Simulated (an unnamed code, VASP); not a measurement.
What HSE06 cost for In10Ga2P12

The system is an interface cell of composition In10Ga2P12. A run at the HSE06 level (24 atoms, 3×4×1 k mesh) needed 22 s in the unnamed code, on one NVIDIA GB300 GPU and 8 threads of an Arm Neoverse V2.

Cell: 24 atoms, edges of 6.316, 3.833 and 22.437 Å, angles of 90°. Single points with forces, populations and analysis of states, run with the unnamed code. Settings: a 3×4×1 k mesh; no spin polarisation. Each run used one NVIDIA GB300 GPU and 8 threads of an Arm Neoverse V2.

Method  Basis        Gap (eV)  Largest force (eV/Å)  Wall time
r²SCAN  PAW, 500 eV  0.41      0.050                 3.5 s
HSE06   PAW, 420 eV  0.81      0.058                 22 s

No ratio is drawn from the two times, since the runs differ in settings.

The cell is the same as above. Single point with forces and stress, computed with VASP 6.6.1. Settings: plane waves to 400 eV with PAW (Ga_d, In_d, P); a 4×6×1 k mesh; no spin polarisation. PBEsol result: gap 0.03 eV, largest force 0.007 eV/Å.

The HSE06 run was launched with:
    dft run in.yaml --threads 8 --pin off --max-ram 118750MiB --runs-dir r --events-out ev --progress --plain --backend cuda --devices 0,

Each time is the wall time of a single run on a host shared with other jobs, which makes it rough. Other jobs may have used the GPU too. The times of the unnamed code are those of a development build of December 2026. Gaps lie between the cell's highest filled and lowest empty level on the k mesh. The results hold for the settings shown, and need not be converged.
